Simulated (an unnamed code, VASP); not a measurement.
# K7Mg8F24: results and run times by method

The system is a supercell of composition K7Mg8F24 with a charge of −1 per cell. A run at the HSE06 level (39 atoms, 1×1×1 shifted k mesh) finished in 11 min in VASP, with 1 MPI rank on an Intel Xeon (Emerald Rapids).

Cell: 39 atoms, edges of 7.983 Å, angles of 90°, 13.04 Å³ per atom. Single points with forces and stress, run with VASP 6.6.1. Settings: plane waves to 520 eV with PAW (F, K_sv, Mg); a 1×1×1 shifted k mesh; no spin polarisation; symmetry off. Each one ran with 1 MPI rank on an Intel Xeon (Emerald Rapids).
- PBEsol: 2.1 min; largest force 0.017 eV/Å
- HSE06 (PRECFOCK = Fast): 11 min; largest force 0.053 eV/Å

On like hardware and at like settings, HSE06 took about 5.1 times as long as PBEsol. The time of HSE06 includes a first step with PBE, which took 1.8 min.

The cell is the same as above. Single point with forces, populations and analysis of states, run with the unnamed code. Settings: plane waves to 420 eV with PAW; a 1×1×1 shifted k mesh; no spin polarisation; symmetry off; HSE06 on one NVIDIA GB200 GPU and 8 threads of an Arm Neoverse V2. Result: gap 10.29 eV, largest force 0.036 eV/Å.

Each step of the HSE06 (VASP) run was launched with `mpirun -np 1 vasp_std > vasp.out`.

Times are wall-clock times, each measured once on a host shared with other jobs, which makes it rough. The unnamed code was a development build of December 2026. Gaps lie between the cell's highest filled and lowest empty level on the k mesh. The 1×1×1 mesh is coarse, and a denser one would cost more. The results hold for the settings shown, and need not be converged.
